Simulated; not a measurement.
# C64F at 4 levels of theory: results, times and hardware

The system is a supercell of composition C64F with a charge of −1 per cell. A run at the HSE06 level (65 atoms, 1×1×1 k mesh) needed 9.2 s, on one NVIDIA H100 GPU and 2 threads of an AMD EPYC 7R13 (Zen 3).

Cell: 65 atoms, edges of 7.108 Å, angles of 90°, 5.52 Å³ per atom. Single points with forces, populations and analysis of states, run with an electronic-structure code. Settings: no spin polarisation. Hardware for each run: one NVIDIA H100 GPU and 2 threads of an AMD EPYC 7R13 (Zen 3).
- PBE (plane waves to 420 eV with PAW; 1×1×1 shifted mesh; symmetry off): 1.9 s; gap 4.02 eV, largest force 0.064 eV/Å
- PBEsol (plane waves to 420 eV with PAW; 1×1×1 mesh): 4.6 s; gap 3.58 eV, largest force 0.261 eV/Å
- r²SCAN (plane waves to 500 eV with PAW; 1×1×1 shifted mesh; symmetry off): 3.3 s; gap 4.40 eV, largest force 0.128 eV/Å
- HSE06 (plane waves to 420 eV with PAW; 1×1×1 mesh): 9.2 s; gap 5.09 eV, largest force 0.420 eV/Å

No ratio to PBE is drawn for r²SCAN or HSE06, since the runs differ in settings. The gap is 1.51 eV wider with HSE06 than with PBEsol.

The HSE06 run was launched with `dft run in.yaml --threads 2 --pin off --max-ram 20900MiB --runs-dir r --events-out ev --progress --plain --backend cuda --devices 0, --max-vram 18GiB`.

Times are wall-clock times, each measured once on a host shared with other jobs, which makes it rough. Other jobs may have used the GPU too. The program was a development build of December 2026, and later builds may differ in speed. Gaps lie between the cell's highest filled and lowest empty level on the k mesh. The 1×1×1 mesh is coarse, and a denser one would cost more. The results hold for the settings shown, and need not be converged.
